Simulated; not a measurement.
How long does CCSD(T) take for C6H3NO?

C6H3NO (SMILES C#CC=C(C#N)C=O) has 11 atoms, and is taken here as neutral and with spin multiplicity 1. A run at the CCSD(T)/def2-SVP level (127 basis functions) finished in 31 s, on 2 threads of an Intel Xeon at 2.7 GHz. Every run below took under a minute.

Neighbour distances: C–O 1.21 Å, C–N 1.16 Å, C–C 1.22 to 1.49 Å, C–H 1.07 to 1.12 Å. Single points, run with an electronic-structure code. Hardware for each run: 2 threads of an Intel Xeon at 2.7 GHz.

Method   Basis                       Energy (hartree)  Correlation energy (hartree)  Wall time  Notes
MP2      def2-TZVPP (290 functions)  −359.61496        −1.32263                      15 s       8 frozen orbitals
CCSD(T)  def2-SVP (127 functions)    −359.04862        −1.16780                      31 s       8 frozen orbitals

No cost ratio is given, since the runs differ in settings.

Another geometry was used too. Neighbour distances: C–O 1.20 Å, C–N 1.15 Å, C–C 1.20 to 1.48 Å, C–H 1.05 to 1.11 Å. Single point, computed with an electronic-structure code. Settings: def2-SVP (127 functions); no search from other starts. r²SCAN-D4 took 2.0 s on 2 threads of an Intel Xeon at 2.7 GHz. Result: energy −359.81870 hartree.

The CCSD(T)/def2-SVP run was launched with:
    dft run input.yaml --threads 2 --pin off --max-ram 4350MiB --events-out events.jsonl --progress --plain --runs-dir runs

Times are wall-clock times, each measured once on a host shared with other jobs, which makes it rough. The program was a development build of December 2026, and later builds may differ in speed. Unless noted, its times include a search for a lower state from other starts. Results belong to these settings; their convergence is not shown here.
